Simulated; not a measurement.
# The cost of calculations on C6H7NO

C6H7NO (SMILES C=Cc1cccn1O) has 15 atoms, and is taken here as neutral and with spin multiplicity 1. A run at the r²SCAN-D4/def2-SVP level (147 basis functions) finished in 6.0 s, on 2 threads of an Intel Xeon at 2.5 GHz (Skylake/Cascade Lake). Every run below took under ten seconds.

Neighbour distances include: N–O 1.38 Å, C–N 1.35 to 1.37 Å, C–C 1.33 to 1.44 Å, O–H 0.97 Å. Single points, computed with an electronic-structure code. Each run used 2 threads of an Intel Xeon at 2.5 GHz (Skylake/Cascade Lake).

| Method | Basis | Energy (hartree) | HOMO–LUMO gap (eV) | Wall time | Notes |
| --- | --- | --- | --- | --- | --- |
| r²SCAN-D4 | def2-SVP (147 functions) | −362.26301 | 3.91 | 6.0 s | no search from other starts |
| HF | STO-3G (47 functions) | −355.96571 | – | 0.94 s |  |

No cost ratio is given, since the runs differ in settings.

The r²SCAN-D4/def2-SVP run was launched with `dft run input.yaml --threads 2 --pin off --max-ram 5220MiB --events-out events.jsonl --progress --plain --runs-dir runs`.

Times are wall-clock times, each measured once on a shared host, where other jobs can slow it. The times of the program are those of a development build of December 2026. Unless noted, its times include a search for a lower state from other starts. Results belong to these settings; their convergence is not shown here.
